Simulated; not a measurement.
How long does CCSD(T) take for C3H5FSi?

C3H5FSi (SMILES CC1=C(F)[SiH2]1) has 10 atoms, and is taken here as neutral and with spin multiplicity 1. A run at the CCSD(T)/def2-TZVPP level (236 basis functions) took 74 s, on 4 threads of an Arm Neoverse V2. Every run below took under five minutes.

Neighbour distances include: Si–C 1.79 to 1.84 Å, C–F 1.33 Å, C–C 1.33 to 1.48 Å, Si–H 1.49 Å. Single points, run with an electronic-structure code. Each run used 4 threads of an Arm Neoverse V2.

Method     Basis                       Energy (hartree)  Correlation energy (hartree)  HOMO–LUMO gap (eV)  Dipole (D)  Wall time  Notes
PBE-D4     def2-TZVPP (236 functions)  −506.29038        –                             5.39                1.55        2.2 s      also forces
r²SCAN-D4  def2-TZVPP (236 functions)  −506.54516        –                             5.90                1.62        3.2 s      also forces
B3LYP-D4   def2-TZVPP (236 functions)  −506.71866        –                             6.95                1.68        2.8 s      also forces
PBE0-D4    def2-TZVPP (236 functions)  −506.32828        –                             7.40                –           1.9 s
ωB97X-V    def2-TZVPP (236 functions)  −506.56767        –                             11.68               –           4.9 s
B2PLYP     def2-TZVPP (236 functions)  −506.39939        –                             –                   –           3.4 s      9 frozen orbitals
MP2        def2-QZVPP (448 functions)  −505.83251        −0.91154                      –                   –           13 s       9 frozen orbitals
CCSD(T)    def2-TZVPP (236 functions)  −505.82209        −0.91961                      –                   –           74 s       9 frozen orbitals

With matching settings and hardware, r²SCAN-D4/def2-TZVPP took about 1.5 times as long as PBE-D4/def2-TZVPP, and B3LYP-D4/def2-TZVPP about 1.3 times. No ratio to PBE-D4/def2-TZVPP is drawn for the other higher levels, since the runs differ in settings.

The CCSD(T)/def2-TZVPP run was launched with:
    dft run in.yaml --threads 4 --pin off --events-out ev --progress --plain --max-ram 10444MiB

Each time is the wall time of a single run on a host shared with other jobs, which makes it rough. The times of the program are those of a development build of December 2026. Unless noted, its times include a search for a lower state from other starts. The results hold for the settings shown, and need not be converged.
